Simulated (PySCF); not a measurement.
# How long does PBE0 take for C7H9P?

C7H9P (SMILES CC#CP1C=CCC1) has 17 atoms, and is taken here as neutral and with spin multiplicity 1. An NMR calculation at the PBE0/def2-SVPD level (236 basis functions) finished in 40 s in PySCF, on 1 thread of an Arm Neoverse V1.

Neighbour distances: C–P 1.77 to 1.87 Å, C–C 1.21 to 1.53 Å, C–H 1.08 to 1.10 Å. NMR calculations with field gradients, run with PySCF 2.14.0 (with in-house routines). Settings: density fitting. Hardware for each run: 1 thread of an Arm Neoverse V1.
- PBE0 (def2-SVPD, 236 functions): 40 s; mean C shielding 120.8 ppm, mean H shielding 28.66 ppm, HOMO–LUMO gap 6.20 eV
- ωB97X (pcSseg-1, 188 functions): 27 s; mean C shielding 110.4 ppm, mean H shielding 28.71 ppm, HOMO–LUMO gap 10.72 eV

No ratio is drawn from the two times, since the runs differ in settings.

Times are wall-clock times, each measured once on a shared host, where other jobs can slow it. Results belong to these settings; their convergence is not shown here.
